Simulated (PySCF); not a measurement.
# What revPBE and M06-L cost for CH2EuO

CH2EuO has 5 atoms, and is taken here with a charge of +3 and with spin multiplicity 1. A run at the M06-L level (71 basis functions) needed 3.7 s in PySCF, on 2 threads of an Arm Neoverse V1, building on an earlier run. Every run below took under ten seconds.

Neighbour distances: Eu–O 2.11 Å, Eu–C 3.37 Å, C–O 1.27 Å, C–H 1.11 Å. Single points with forces, run with PySCF 2.14.0. Settings: Eu lcecp-1-SVP with ECP52, O def2-SVP, C def2-SVP, H def2-SVP (71 functions); density fitting; 6 f electrons in the core, outside the multiplicity; started from an earlier run. Each one ran with 2 threads of an Arm Neoverse V1.
- revPBE: 2.6 s; energy −148.45449 hartree, HOMO–LUMO gap 3.32 eV
- M06-L: 3.7 s; energy −148.45024 hartree, HOMO–LUMO gap 3.86 eV

No ratio is drawn from the two times, because of a start from an earlier run.

The M06-L run was launched with `OMP_NUM_THREADS=2 python run.py`.

Each time is the wall time of a single run on a shared host, where other jobs can slow it. Results belong to these settings; their convergence is not shown here.
